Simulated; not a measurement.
# La36O53 at 3 levels of theory: results, times and hardware

The system is a supercell of composition La36O53 with a charge of −1 per cell. A run at the HSE06 level (89 atoms, 1×1×1 k mesh) took 89 s, on one NVIDIA H100 GPU and 4 threads of an AMD EPYC 7R13 (Zen 3), building on an earlier run. Every run below took under five minutes.

Cell: 89 atoms, edges of 11.822, 11.822 and 12.376 Å, angles of 90°, 90° and 120°, 16.83 Å³ per atom. Single points with forces, computed with an electronic-structure code. Settings: spin-polarised; total moment held. Hardware for each run: one NVIDIA H100 GPU and 4 threads of an AMD EPYC 7R13 (Zen 3).

| Method | Basis | k mesh | Gap (eV) | Largest force (eV/Å) | Net moment (μB) | Wall time | Notes |
| --- | --- | --- | --- | --- | --- | --- | --- |
| PBE | PAW (an earlier set), 420 eV | 2×2×2 shifted | 0.29 | 0.165 | 1.00 | 37 s | started from an earlier run; also populations, field gradients and analysis of states |
| r²SCAN | PAW (an earlier set), 500 eV | 1×1×1 | 0.38 | 0.081 | 1.00 | 6.5 s |  |
| HSE06 | PAW (an earlier set), 420 eV | 1×1×1 | 0.73 | 0.303 | 1.00 | 89 s | started from an earlier run; also populations, field gradients and analysis of states |

No ratio to PBE is drawn for r²SCAN or HSE06, since the runs differ in settings.

Each time is the wall time of a single run on a shared host, where other jobs can slow it. Other jobs may have used the GPU too. The times of the program are those of a development build of December 2026. With spin, its times can include a search for a lower state. Gaps lie between the cell's highest filled and lowest empty level on the k mesh. Results belong to these settings; their convergence is not shown here.
